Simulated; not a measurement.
# What HF and r²SCAN cost for CH2GaSb

CH2GaSb (SMILES [Ga][CH]=[SbH]) has 5 atoms, and is taken here as neutral and with spin multiplicity 1. A run at the r²SCAN-D4/def2-SVP level (82 basis functions) finished in 5.1 s, on 1 thread of an Intel Xeon at 2.5 GHz (Skylake/Cascade Lake).

Neighbour distances: C–Sb 2.01 Å, Ga–C 2.12 Å, Sb–H 1.81 Å, C–H 1.11 Å. Single points, computed with an electronic-structure code. Each run used 1 thread of an Intel Xeon at 2.5 GHz (Skylake/Cascade Lake).

| Method | Basis | Energy (hartree) | HOMO–LUMO gap (eV) | Wall time | Notes |
| --- | --- | --- | --- | --- | --- |
| r²SCAN-D4 | def2-SVP (82 functions) | −2204.12560 | 2.37 | 5.1 s | no search from other starts; core potential |
| HF | STO-3G (52 functions) | −8190.64254 | – | 17 s |  |

No ratio is drawn from the two times, since the runs differ in settings. A busy host probably lengthened the run of HF/STO-3G.

The r²SCAN-D4/def2-SVP run was launched with `dft run input.yaml --threads 1 --pin off --max-ram 2610MiB --events-out events.jsonl --progress --plain --runs-dir runs`.

Each time is the wall time of a single run on a host shared with other jobs, which makes it rough. The program was a development build of December 2026, and later builds may differ in speed. Unless noted, its times include a search for a lower state from other starts. Results belong to these settings; their convergence is not shown here.
